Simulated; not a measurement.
# What PBE and CCSD(T) cost for C2H7BN2Si

C2H7BN2Si (SMILES C=N[SiH2]N1BC1) has 13 atoms, and is taken here as neutral and with spin multiplicity 1. A run at the CCSD(T)/def2-TZVPP level (295 basis functions) needed 6.5 min, on 4 threads of an Intel Xeon Platinum 8375C (Ice Lake). Every run below took under ten minutes.

Neighbour distances include: Si–N 1.72 to 1.73 Å, C–N 1.26 to 1.51 Å, B–N 1.36 Å, B–C 1.53 Å. Single points, computed with an electronic-structure code. Each one ran with 4 threads of an Intel Xeon Platinum 8375C (Ice Lake).

| Method | Basis | Energy (hartree) | Correlation energy (hartree) | HOMO–LUMO gap (eV) | Dipole (D) | Wall time | Notes |
| --- | --- | --- | --- | --- | --- | --- | --- |
| PBE-D4 | def2-TZVPP (295 functions) | −503.93011 | – | 3.64 | 0.99 | 2.8 s | also forces |
| r²SCAN-D4 | def2-TZVPP (295 functions) | −504.20178 | – | 4.12 | 1.17 | 4.4 s | also forces |
| B3LYP-D4 | def2-TZVPP (295 functions) | −504.40404 | – | 5.67 | 1.23 | 4.9 s | also forces |
| PBE0-D4 | def2-TZVPP (295 functions) | −503.97712 | – | 6.14 | – | 3.1 s |  |
| ωB97X-V | def2-TZVPP (295 functions) | −504.24577 | – | 10.87 | – | 7.5 s |  |
| B2PLYP | def2-TZVPP (295 functions) | −504.05184 | – | – | – | 6.0 s | 10 frozen orbitals |
| MP2 | def2-QZVPP (565 functions) | −503.44505 | −1.00505 | – | – | 27 s | 10 frozen orbitals |
| CCSD(T) | def2-TZVPP (295 functions) | −503.45073 | −1.03013 | – | – | 6.5 min | 10 frozen orbitals |

With matching settings and hardware, r²SCAN-D4/def2-TZVPP took about 1.6 times as long as PBE-D4/def2-TZVPP, and B3LYP-D4/def2-TZVPP about 1.8 times. No ratio to PBE-D4/def2-TZVPP is drawn for the other higher levels, since the runs differ in settings.

The CCSD(T)/def2-TZVPP run was launched with `dft run in.yaml --threads 4 --pin off --events-out ev --progress --plain --max-ram 10444MiB`.

Times are wall-clock times, each measured once on a shared host, where other jobs can slow it. The program was a development build of December 2026, and later builds may differ in speed. Unless noted, its times include a search for a lower state from other starts. The results hold for the settings shown, and need not be converged.
